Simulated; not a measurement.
# How long does HSE06 take for ScZn47HO48?

The system is a supercell of composition ScZn47HO48. A run at the HSE06 level (97 atoms, 1×1×1 shifted k mesh) needed 57 s, on one NVIDIA GB300 GPU and 8 threads of an Arm Neoverse V2. Every run below took under five minutes.

Cell: 97 atoms, edges of 9.690, 11.189 and 10.429 Å, angles of 90°, 11.66 Å³ per atom. Single points with forces, populations and analysis of states, computed with an electronic-structure code. Settings: a 1×1×1 shifted k mesh; no spin polarisation; symmetry off.

| Method | Basis | Gap (eV) | Largest force (eV/Å) | Wall time | Hardware |
| --- | --- | --- | --- | --- | --- |
| LDA | PAW, 420 eV | 1.22 | 0.064 | 7.7 s | 1 × NVIDIA H100 + 4 threads, AMD EPYC 7R13 (Zen 3) |
| PBE | PAW, 420 eV | 1.32 | 0.072 | 8.4 s | 1 × NVIDIA H100 + 4 threads, AMD EPYC 7R13 (Zen 3) |
| r²SCAN | PAW, 500 eV | 1.63 | 0.166 | 7.4 s | 1 × NVIDIA GB300 + 8 threads, Arm Neoverse V2 |
| HSE06 | PAW, 420 eV | 2.57 | 0.266 | 57 s | 1 × NVIDIA GB300 + 8 threads, Arm Neoverse V2 |
| PBE0 | PAW, 420 eV | 3.29 | 0.268 | 79 s | 1 × NVIDIA H100 + 4 threads, AMD EPYC 7R13 (Zen 3) |

No ratio to PBE is drawn for r²SCAN, HSE06 or PBE0, because of different hardware or settings or a GPU on a shared host. From PBE to HSE06 the gap goes from 1.32 to 2.57 eV.

The HSE06 run was launched with `dft run in.yaml --threads 8 --pin off --max-ram 118750MiB --runs-dir r --events-out ev --progress --plain --backend cuda --devices 0,`.

Each time is the wall time of a single run on a host shared with other jobs, which makes it rough. Other jobs may have used the GPU too. The times of the program are those of a development build of December 2026. Gaps lie between the cell's highest filled and lowest empty level on the k mesh. Results belong to these settings; their convergence is not shown here.
